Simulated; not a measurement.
# How long does PBE0 take for TeBr2?

TeBr2 has 3 atoms, and is taken here as neutral and with spin multiplicity 3, which need not be its ground state. A run at the PBE0-D4/def2-TZVP level (146 basis functions) needed 12 s, on 4 threads of an Intel Xeon at 2.5 GHz. Every run below took under a minute.

Neighbour distances: Te–Br 2.49 Å. Single points, computed with an electronic-structure code. Settings: def2-TZVP (146 functions); unrestricted; no search from other starts; core potential. Each run used 4 threads of an Intel Xeon at 2.5 GHz.

| Method | Energy (hartree) | Wall time | Notes |
| --- | --- | --- | --- |
| PBE-D4 | −5415.56009 | 3.9 s | started from an earlier run |
| r²SCAN-D4 | −5416.40527 | 9.5 s | started from an earlier run |
| PBE0-D4 | −5415.74470 | 12 s |  |

No ratio to PBE-D4 is drawn for r²SCAN-D4 or PBE0-D4, because of different settings or a start from an earlier run.

The PBE0-D4 run was launched with `dft run in.yaml --threads 4 --pin off --events-out ev --progress --plain --max-ram 3916MiB`.

Each time is the wall time of a single run on a shared host, where other jobs can slow it. The times of the program are those of a development build of December 2026. Results belong to these settings; their convergence is not shown here.
